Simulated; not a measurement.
# The cost of calculations on BiSb4

The system is a crystal of composition BiSb4. A run at the r²SCAN level (5 atoms, 12×12×12 k mesh) needed 1.9 min, on 1 thread of an Arm Neoverse V2. Every run below took under five minutes.

Cell: 5 atoms, space group R-3m, edges of 9.459 Å, angles of 27.2°, 31.10 Å³ per atom. Single points with forces and stress, computed with an electronic-structure code. Settings: a 12×12×12 k mesh; no spin polarisation. Each one ran with 1 thread of an Arm Neoverse V2.
- PBE (plane waves to 420 eV with PAW; also bands on a path, DOS, Bader charges and populations): 4.0 min; no gap, pressure 0.0 GPa, largest force 0.001 eV/Å
- r²SCAN (plane waves to 500 eV with PAW): 1.9 min; no gap, pressure −1.2 GPa, largest force 0.011 eV/Å

No ratio is drawn from the two times, since the runs differ in settings.

The r²SCAN run was launched with `dft run input.yaml --threads 1 --pin off --max-ram 2560MiB --backend cpu --events-out ev --progress --plain --runs-dir out`.

Times are wall-clock times, each measured once on a host shared with other jobs, which makes it rough. The times of the program are those of a development build of December 2026. Results belong to these settings; their convergence is not shown here.
